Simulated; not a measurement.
# Timings for C2H4LiO2: PBE, CCSD(T) and more

C2H4LiO2 has 9 atoms, and is taken here with a charge of +1 and with spin multiplicity 1. A run at the CCSD(T)/def2-TZVPPD level (244 basis functions) took 98 s, on 4 threads of an Arm Neoverse V2. Every run below took under five minutes.

Neighbour distances include: C–O 1.23 to 1.30 Å, C–C 1.48 Å, Li–O 1.74 Å, O–H 0.97 Å. Single points, computed with an electronic-structure code. Hardware for each run: 4 threads of an Arm Neoverse V2.

| Method | Basis | Energy (hartree) | Correlation energy (hartree) | HOMO–LUMO gap (eV) | Wall time | Notes |
| --- | --- | --- | --- | --- | --- | --- |
| BLYP-D4 | def2-TZVPPD (244 functions) | −236.49195 | – | – | 2.1 s |  |
| PBE-D4 | def2-TZVPPD (244 functions) | −236.26058 | – | – | 2.0 s |  |
| B97M-V | def2-TZVPPD (244 functions) | −236.52294 | – | – | 7.0 s |  |
| r²SCAN-D4 | def2-TZVPPD (244 functions) | −236.41881 | – | – | 3.4 s |  |
| HF | STO-3G (29 functions) | −232.07663 | – | – | 0.10 s |  |
| HSE06-D4 | def2-TZVPPD (244 functions) | −236.25842 | – | – | 2.0 s |  |
| PBE0-D4 | def2-TZVPPD (244 functions) | −236.27068 | – | 8.64 | 2.3 s |  |
| ωB97M-V | def2-TZVPPD (244 functions) | −236.45420 | – | – | 7.5 s |  |
| B2PLYP | def2-TZVPPD (244 functions) | −236.37008 | – | – | 4.9 s | 4 frozen orbitals |
| MP2 | def2-QZVPPD (425 functions) | −236.11388 | −0.88102 | – | 15 s | 4 frozen orbitals |
| CCSD(T) | def2-TZVPPD (244 functions) | −236.10111 | −0.87876 | – | 98 s | 4 frozen orbitals |

On like hardware and at like settings, ωB97M-V/def2-TZVPPD took about 3.8 times as long as PBE-D4/def2-TZVPPD, B2PLYP/def2-TZVPPD about 2.4 times and CCSD(T)/def2-TZVPPD about 49 times. No ratio to PBE-D4/def2-TZVPPD is drawn for MP2/def2-QZVPPD, since the runs differ in settings.

The CCSD(T)/def2-TZVPPD run was launched with `dft run in.yaml --threads 4 --pin off --events-out ev --progress --plain --max-ram 9574MiB`.

Each time is the wall time of a single run on a shared host, where other jobs can slow it. The program was a development build of December 2026, and later builds may differ in speed. Unless noted, its times include a search for a lower state from other starts. Results belong to these settings; their convergence is not shown here.
